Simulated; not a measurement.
Timings for C3H10NV: BLYP, CCSD(T) and more

C3H10NV (SMILES [CH3][V]([CH3])([CH3])=[NH]) has 15 atoms, and is taken here as neutral and with spin multiplicity 1. A run at the CCSD(T)/def2-SVP level (137 basis functions) finished in 34 s, on 4 threads of an Arm Neoverse V1. Every run below took under a minute.

Neighbour distances: V–N 1.61 Å, V–C 2.01 Å, N–H 1.01 Å, C–H 1.09 to 1.10 Å. Single points, run with an electronic-structure code. Each run used 4 threads of an Arm Neoverse V1.

Method     Basis                       Energy (hartree)  Correlation energy (hartree)  HOMO–LUMO gap (eV)  Dipole (D)  Wall time  Notes
BLYP-D4    def2-TZVPP (328 functions)  −1119.13472       –                             3.52                –           5.5 s
revPBE-D4  def2-TZVPP (328 functions)  −1119.04413       –                             3.59                –           4.8 s
B97M-V     def2-TZVPP (328 functions)  −1118.90412       –                             4.01                –           20 s
r²SCAN-D4  def2-TZVPP (328 functions)  −1119.02303       –                             3.96                0.05        11 s       also forces
BHLYP-D4   def2-TZVPP (328 functions)  −1118.93624       –                             8.47                –           7.5 s
HSE06-D4   def2-TZVPP (328 functions)  −1118.68473       –                             5.21                –           7.5 s
PBE0-D4    def2-TZVPP (328 functions)  −1118.70387       –                             6.00                –           7.0 s
PBE-QIDH   def2-TZVPP (328 functions)  −1118.56510       –                             –                   –           17 s       9 frozen orbitals
MP2        def2-TZVPP (328 functions)  −1118.06853       −1.41493                      –                   –           15 s       9 frozen orbitals
RPA@PBE    def2-TZVPP (328 functions)  −1118.69926       −2.14444                      –                   –           17 s       9 frozen orbitals
CCSD(T)    def2-SVP (137 functions)    −1117.46830       −1.15573                      –                   –           34 s       9 frozen orbitals

At the same numerical settings on the same kind of machine, PBE-QIDH/def2-TZVPP took about 3.0 times as long as BLYP-D4/def2-TZVPP, MP2/def2-TZVPP about 2.6 times and RPA@PBE/def2-TZVPP about 3.0 times. No ratio to BLYP-D4/def2-TZVPP is drawn for r²SCAN-D4/def2-TZVPP or CCSD(T)/def2-SVP, since the runs differ in settings.

The CCSD(T)/def2-SVP run was launched with:
    dft run in.yaml --threads 4 --pin off --events-out ev --progress --plain --max-ram 11315MiB

Each time is the wall time of a single run on a host shared with other jobs, which makes it rough. The times of the program are those of a development build of December 2026. Unless noted, its times include a search for a lower state from other starts. Results belong to these settings; their convergence is not shown here.
